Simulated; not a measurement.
The cost of calculations on C6

C6 (SMILES [C]=C=C=C=C=[C]) has 6 atoms, and is taken here as neutral and with spin multiplicity 3, which need not be its ground state. A geometry optimisation at the MP2/cc-pVTZ level (180 basis functions) took 5.9 min, on 4 threads of an Arm Neoverse V2. Every run below took under ten minutes.

Neighbour distances at the start: C–C 1.28 to 1.30 Å. Geometry optimisations, run with an electronic-structure code. Settings: cc-pVTZ (180 functions); unrestricted.

Method  Energy (hartree)  Correlation energy (hartree)  Dipole (D)  Wall time  Hardware                                        Notes
LDA     −226.22175        –                             0.00        17 s       4 threads, Arm Neoverse N1
PBE     −228.05022        –                             0.00        34 s       4 threads, Arm Neoverse N1
r²SCAN  −228.20066        –                             0.00        44 s       4 threads, Arm Neoverse V2
HF      −226.93953        –                             3.50        4.0 min    4 threads, Arm Neoverse N1
B3LYP   −228.33834        –                             0.00        11 s       4 threads, Arm Neoverse V2
PBE0    −228.03814        –                             0.00        12 s       4 threads, Arm Neoverse V2
B2PLYP  −228.13176        –                             –           58 s       4 threads, Intel Xeon Platinum 8175M (Skylake)  6 frozen orbitals
MP2     −227.63744        −0.71305                      –           5.9 min    4 threads, Arm Neoverse V2                      6 frozen orbitals

No ratio to PBE is drawn for the higher levels, since the runs differ in hardware. ⟨S²⟩ of the unrestricted determinant reaches 3.57, against 2.00 for a pure spin state.

The MP2 run was launched with:
    dft run input.yaml --threads 4 --pin off --max-ram 6144MiB --backend cpu --events-out ev --progress --plain --runs-dir out

Times are wall-clock times, each measured once on a shared host, where other jobs can slow it. The program was a development build of December 2026, and later builds may differ in speed. Unless noted, its times include a search for a lower state from other starts. The results hold for the settings shown, and need not be converged.
